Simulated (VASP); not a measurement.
# LiGa: results and run times by method

The system is a crystal of composition LiGa. A relaxation of cell and atoms at the r²SCAN level (4 atoms, 12×12×12 k mesh) finished in 14 min in VASP, with 1 MPI rank on an AMD EPYC (Zen 5).

Starting cell: 4 atoms, space group Fd-3m, edges of 4.362 Å, angles of 60°, 14.67 Å³ per atom. Relaxations of cell and atoms, run with VASP 6.6.1. Settings: a 12×12×12 k mesh; no spin polarisation.

| Method | Basis | Relaxed volume (Å³/atom) | Gap (eV) | Wall time | Hardware |
| --- | --- | --- | --- | --- | --- |
| LDA | PAW (Ga_d, Li_sv), 750 eV | 13.86 | none | 5.3 min | 1 MPI rank, Intel Xeon |
| PBEsol | PAW (Ga_d, Li_sv), 600 eV | 14.55 | none | 3.3 min | 1 MPI rank, Intel Xeon Platinum 8124M (Skylake/Cascade Lake) |
| r²SCAN | PAW (Ga_d, Li_sv), 600 eV | 14.56 | none | 14 min | 1 MPI rank, AMD EPYC (Zen 5) |

No ratio to LDA is drawn for r²SCAN, since the runs differ in hardware and settings. The time of r²SCAN includes a first step with PBE, which took 58 s.

Each step of the r²SCAN run was launched with `mpirun -np 1 vasp_std > vasp.out`.

Each time is the wall time of a single run on a host shared with other jobs, which makes it rough. The results hold for the settings shown, and need not be converged.
